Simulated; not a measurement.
# Timings for Bi2S3: PBE, HSE06 and more

The system is a crystal of composition Bi2S3. A run at the HSE06 level (20 atoms, 2×4×2 k mesh) needed 4.0 min, on one NVIDIA H100 GPU and 2 threads of an AMD EPYC 7R13 (Zen 3). Every run below took under five minutes.

Cell: 20 atoms, space group Pnma, edges of 11.355, 3.986 and 11.078 Å, angles of 90°, 25.07 Å³ per atom. Single points with forces, stress and bands on a path, run with an electronic-structure code. Settings: no spin polarisation. Each run used one NVIDIA H100 GPU and 2 threads of an AMD EPYC 7R13 (Zen 3).

| Method | Basis | k mesh | Gap (eV) | Pressure (GPa) | Largest force (eV/Å) | Wall time |
| --- | --- | --- | --- | --- | --- | --- |
| PBE | PAW, 420 eV | 2×6×2 | 1.42 | 2.2 | 0.161 | 20 s |
| r²SCAN | PAW, 500 eV | 2×6×2 | 1.67 | 1.0 | 0.033 | 21 s |
| HSE06 | PAW, 420 eV | 2×4×2 | 2.02 | −0.1 | 0.221 | 4.0 min |
| PBE0 | PAW, 420 eV | 2×4×2 | 2.64 | −0.1 | 0.250 | 3.5 min |

No ratio to PBE is drawn for r²SCAN, HSE06 or PBE0, since the runs differ in settings.

Starting cell: 20 atoms, space group Pnma, edges of 11.838, 4.019 and 11.190 Å, angles of 90°, 26.62 Å³ per atom. Relaxations of cell and atoms, run with an electronic-structure code. Settings: a 4×8×4 k mesh; no spin polarisation. Each run used 8 threads of an Intel Xeon Platinum 8375C (Ice Lake).

| Method | Basis | Relaxed volume (Å³/atom) | Gap (eV) | Wall time |
| --- | --- | --- | --- | --- |
| PBE-D3(BJ) | PAW, 420 eV | 24.30 | 1.22 | 3.6 min |
| r²SCAN | PAW, 500 eV | 26.06 | 1.72 | 4.2 min |

No cost ratio is given, since the runs differ in settings.

The r²SCAN (relaxation) run was launched with `dft run input.yaml --threads 8 --pin off --max-ram 22528MiB --backend cpu --events-out ev --progress --plain --runs-dir out`.

Each time is the wall time of a single run on a shared host, where other jobs can slow it. Other jobs may have used the GPU too. The program was a development build of December 2026, and later builds may differ in speed. Gaps are read on the k mesh, which can miss the band edges. Results belong to these settings; their convergence is not shown here.
